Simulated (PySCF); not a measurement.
How long does B97-2 take for C5H4N2S?

C5H4N2S (SMILES Cc1sncc1C#N) has 12 atoms, and is taken here as neutral and with spin multiplicity 1. An NMR calculation at the B97-2/aug-cc-pVDZ level (224 basis functions) needed 28 s in PySCF, on 1 thread of an Arm Neoverse V2. Every run below took under a minute.

Neighbour distances include: N–S 1.63 Å, C–S 1.72 Å, C–N 1.15 to 1.30 Å, C–C 1.38 to 1.48 Å. NMR calculations, computed with PySCF 2.14.0 (with in-house routines). Settings: density fitting. Each one ran with 1 thread of an Arm Neoverse V2.

Method  Basis                        Mean C shielding (ppm)  Mean H shielding (ppm)  HOMO–LUMO gap (eV)  Wall time  Notes
B97-2   aug-cc-pVDZ (224 functions)  84.1                    27.60                   5.93                28 s
PBE0    STO-3G (48 functions)        139.9                   28.93                   7.10                7.0 s      also fields on a grid

No cost ratio is given, since the runs differ in settings.

Times are wall-clock times, each measured once on a host shared with other jobs, which makes it rough. The results hold for the settings shown, and need not be converged.
